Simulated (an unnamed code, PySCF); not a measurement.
C6H9F: results and run times by method

C6H9F (SMILES C=C1C(C)CC1F) has 16 atoms, and is taken here as neutral and with spin multiplicity 1.

Neighbour distances: C–F 1.38 Å, C–C 1.32 to 1.55 Å, C–H 1.08 to 1.10 Å. Single points, computed with the unnamed code. Hardware for each run: 4 threads of an Arm Neoverse V1.

Method     Basis                     Energy (hartree)  Wall time  Notes
r²SCAN-D4  def2-SVP (143 functions)  −333.40792        1.9 s      no search from other starts
HF         STO-3G (44 functions)     −327.66629        0.18 s

No cost ratio is given, since the runs differ in settings.

Neighbour distances: C–F 1.38 Å, C–C 1.32 to 1.55 Å, C–H 1.08 to 1.10 Å. NMR calculation with fields on a grid, run with PySCF 2.14.0 (with in-house routines). Settings: pcSseg-1 (164 functions); density fitting; PBE0. Result: mean C shielding 109.5 ppm, mean H shielding 28.67 ppm, HOMO–LUMO gap 7.31 eV.

The r²SCAN-D4/def2-SVP run was launched with:
    dft run input.yaml --threads 4 --pin off --max-ram 7830MiB --events-out events.jsonl --progress --plain --runs-dir runs

Times are wall-clock times, each measured once on a shared host, where other jobs can slow it. The unnamed code was a development build of December 2026, and later builds may differ in speed. Unless noted, its times include a search for a lower state from other starts. Results belong to these settings; their convergence is not shown here.
